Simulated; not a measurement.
The cost of calculations on GaSnH5

GaSnH5 (SMILES [GaH2][SnH3]) has 7 atoms, and is taken here as neutral and with spin multiplicity 3, which need not be its ground state. A run at the PBE-QIDH/def2-mTZVP level (87 basis functions) took 8.5 s, on 2 threads of an Arm Neoverse V2.

Neighbour distances: Ga–Sn 2.62 Å, Sn–H 1.71 Å, Ga–H 1.57 Å. Single points, run with an electronic-structure code. Settings: unrestricted; core potential. Each run used 2 threads of an Arm Neoverse V2.

Method        Basis                      Energy (hartree)  Wall time  Notes
r²SCAN+rVV10  def2-SVP (83 functions)    −2141.72806       7.0 s
PBE-QIDH      def2-mTZVP (87 functions)  −2141.10373       8.5 s      13 frozen orbitals; also forces

No ratio is drawn from the two times, since the runs differ in settings.

The PBE-QIDH/def2-mTZVP run was launched with:
    dft run in.yaml --threads 2 --pin off --events-out ev --progress --plain --max-ram 4352MiB

Each time is the wall time of a single run on a shared host, where other jobs can slow it. The times of the program are those of a development build of December 2026. Unless noted, its times include a search for a lower state from other starts. Results belong to these settings; their convergence is not shown here.
